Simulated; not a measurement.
# What PBE and HSE06 cost for ZrTi6O16

The system is a supercell of composition ZrTi6O16 with a charge of −4 per cell. A run at the HSE06 level (23 atoms, 1×1×1 shifted k mesh) took 15 s, on 8 threads of an Arm Neoverse V2. Every run below took under a minute.

Cell: 23 atoms, edges of 6.567, 6.567 and 5.927 Å, angles of 90°, 11.11 Å³ per atom. Single points with forces, computed with an electronic-structure code. Settings: no spin polarisation. Hardware for each run: 8 threads of an Arm Neoverse V2.

| Method | Basis | k mesh | Gap (eV) | Largest force (eV/Å) | Wall time |
| --- | --- | --- | --- | --- | --- |
| PBE | PAW (an earlier set), 420 eV | 2×2×2 shifted | 1.98 | 0.167 | 2.8 s |
| r²SCAN | PAW (an earlier set), 500 eV | 1×1×1 shifted | 2.31 | 0.319 | 2.8 s |
| HSE06 | PAW (an earlier set), 420 eV | 1×1×1 shifted | 3.59 | 0.828 | 15 s |

No ratio to PBE is drawn for r²SCAN or HSE06, since the runs differ in settings.

The HSE06 run was launched with `dft run input.yaml --threads 8 --pin off --max-ram 19783MiB --backend cpu --events-out ev --progress --plain --runs-dir out`.

Each time is the wall time of a single run on a host shared with other jobs, which makes it rough. The times of the program are those of a development build of December 2026. Gaps lie between the cell's highest filled and lowest empty level on the k mesh. The 1×1×1 mesh is coarse, and a denser one would cost more. The results hold for the settings shown, and need not be converged.
